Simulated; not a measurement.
# The cost of calculations on C48H34O16S8

C48H34O16S8 (SMILES c1sc(-c2sc(-c3sc(-c4sc(-c5sc(-c6sc(-c7sc(-c8scc9c8OCCO9)c8c7OCCO8)c7c6OCCO7)c6c5OCCO6)c5c4OCCO5)c4c3OCCO4)c3c2OCCO3)c2c1OCCO2) has 106 atoms, and is taken here as neutral and with spin multiplicity 1. A run at the PBE0-D4/def2-SVP level (1210 basis functions) took 11 s, on one NVIDIA H100 GPU and 11 threads of an AMD EPYC 7R13 (Zen 3), building on an earlier run. Every run below took under a minute.

Neighbour distances: C–S 1.74 to 1.76 Å, C–O 1.36 to 1.43 Å, C–C 1.38 to 1.53 Å, C–H 1.09 to 1.12 Å. Single points, computed with an electronic-structure code. Settings: no search from other starts; density fitting. Hardware for each run: one NVIDIA H100 GPU and 11 threads of an AMD EPYC 7R13 (Zen 3).

| Method | Basis | Energy (hartree) | HOMO–LUMO gap (eV) | Dipole (D) | Wall time | Notes |
| --- | --- | --- | --- | --- | --- | --- |
| PBE-D4 | def2-SVP (1210 functions) | −6230.66945 | 1.34 | – | 6.5 s | started from an earlier run |
| r²SCAN-D4 | def2-SVP (1210 functions) | −6233.53401 | 1.44 | 4.46 | 9.0 s | started from an earlier run; also forces |
| HF | STO-3G (426 functions) | −6142.36851 | 7.23 | – | 3.0 s |  |
| PBE0-D4 | def2-SVP (1210 functions) | −6230.98165 | 2.52 | – | 11 s | started from an earlier run |

No ratio to PBE-D4/def2-SVP is drawn for r²SCAN-D4/def2-SVP or PBE0-D4/def2-SVP, because of different settings or a start from an earlier run.

The PBE0-D4/def2-SVP run was launched with `dft run in.yaml --threads 11 --pin off --events-out ev --progress --plain --max-ram 166912MiB --backend cuda --devices 0, --max-vram 75GiB`.

Times are wall-clock times, each measured once on a shared host, where other jobs can slow it. The times of the program are those of a development build of December 2026. The results hold for the settings shown, and need not be converged.
